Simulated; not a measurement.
# Timings for Cu16Ga15AlS32: r²SCAN and HSE06

The system is a periodic cell of composition Cu16Ga15AlS32. A run at the HSE06 level (64 atoms, 1×1×1 k mesh) needed 21 s, on one NVIDIA GB200 GPU and 8 threads of an Arm Neoverse V2. Every run below took under a minute.

Cell: 64 atoms, edges of 10.556, 10.558 and 10.482 Å, angles of 90°, 18.25 Å³ per atom. Single points with forces, populations and analysis of states, computed with an electronic-structure code. Settings: a 1×1×1 k mesh; no spin polarisation. Hardware for each run: one NVIDIA GB200 GPU and 8 threads of an Arm Neoverse V2.

| Method | Basis | Gap (eV) | Largest force (eV/Å) | Wall time |
| --- | --- | --- | --- | --- |
| r²SCAN | PAW, 500 eV | 1.31 | 0.421 | 3.8 s |
| HSE06 | PAW, 420 eV | 2.23 | 0.653 | 21 s |

No ratio is drawn from the two times, since the runs differ in settings.

The HSE06 run was launched with `dft run in.yaml --threads 8 --pin off --max-ram 118750MiB --runs-dir r --events-out ev --progress --plain --backend cuda --devices 0, --max-vram 170GiB`.

Times are wall-clock times, each measured once on a shared host, where other jobs can slow it. Other jobs may have used the GPU too. The times of the program are those of a development build of December 2026. Gaps are read on the k mesh, which can miss the band edges. The results hold for the settings shown, and need not be converged.
